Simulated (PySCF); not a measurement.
# C8H8F2: results and run times by method

C8H8F2 (SMILES CC(F)(F)c1ccccc1) has 18 atoms, and is taken here as neutral and with spin multiplicity 1. A run at the PBE0/def2-SVPD level (270 basis functions) needed 30 s in PySCF, on 1 thread of an Intel Xeon Platinum 8488C (Sapphire Rapids).

Neighbour distances: C–F 1.36 Å, C–C 1.39 to 1.51 Å, C–H 1.09 to 1.10 Å. Single points, run with PySCF 2.14.0 (with in-house routines). Settings: density fitting. Each run used 1 thread of an Intel Xeon Platinum 8488C (Sapphire Rapids).
- TPSS (def2-SVP, 180 functions; continuum solvent, acetone): 20 s; energy −509.06821 hartree, HOMO–LUMO gap 5.21 eV, dipole 2.56 D
- PBE0 (def2-SVPD, 270 functions; continuum solvent, chloroform): 30 s; energy −508.46704 hartree, HOMO–LUMO gap 6.90 eV, dipole 2.89 D

No ratio is drawn from the two times, since the runs differ in settings.

Times are wall-clock times, each measured once on a host shared with other jobs, which makes it rough. Results belong to these settings; their convergence is not shown here.
